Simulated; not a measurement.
# CH5ClFNOSi at 8 levels of theory: results, times and hardware

CH5ClFNOSi (SMILES N[SiH](Cl)C(O)F) has 11 atoms, and is taken here as neutral and with spin multiplicity 1. A run at the CCSD(T)/def2-TZVPP level (278 basis functions) took 5.7 min, on 4 threads of an Arm Neoverse V2.

Neighbour distances include: Si–Cl 2.07 Å, Si–N 1.69 Å, Si–C 1.91 Å, C–F 1.40 Å. Single points, computed with an electronic-structure code. Each run used 4 threads of an Arm Neoverse V2.

| Method | Basis | Energy (hartree) | Correlation energy (hartree) | HOMO–LUMO gap (eV) | Dipole (D) | Wall time | Notes |
| --- | --- | --- | --- | --- | --- | --- | --- |
| PBE-D4 | def2-TZVPP (278 functions) | −1020.23394 | – | 6.07 | 1.20 | 3.0 s | also forces |
| r²SCAN-D4 | def2-TZVPP (278 functions) | −1020.67042 | – | 6.84 | 1.19 | 6.0 s | also forces |
| PBE0-D4 | def2-TZVPP (278 functions) | −1020.30443 | – | 8.40 | – | 3.9 s |  |
| ωB97M-V | def2-TZVPP (278 functions) | −1020.72988 | – | 12.35 | 1.11 | 14 s | also forces |
| ωB97X-V | def2-TZVPP (278 functions) | −1020.65461 | – | 12.85 | – | 9.5 s |  |
| B2PLYP | def2-TZVPP (278 functions) | −1020.42530 | – | – | – | 7.0 s | 14 frozen orbitals |
| MP2 | def2-QZVPP (518 functions) | −1019.50030 | −1.27519 | – | – | 28 s | 14 frozen orbitals |
| CCSD(T) | def2-TZVPP (278 functions) | −1019.45293 | −1.26216 | – | – | 5.7 min | 14 frozen orbitals |

At the same numerical settings on the same kind of machine, r²SCAN-D4/def2-TZVPP took about 2.0 times as long as PBE-D4/def2-TZVPP, and ωB97M-V/def2-TZVPP about 4.7 times. No ratio to PBE-D4/def2-TZVPP is drawn for the other higher levels, since the runs differ in settings.

The CCSD(T)/def2-TZVPP run was launched with `dft run in.yaml --threads 4 --pin off --events-out ev --progress --plain --max-ram 10444MiB`.

Each time is the wall time of a single run on a host shared with other jobs, which makes it rough. The times of the program are those of a development build of December 2026. Unless noted, its times include a search for a lower state from other starts. The results hold for the settings shown, and need not be converged.
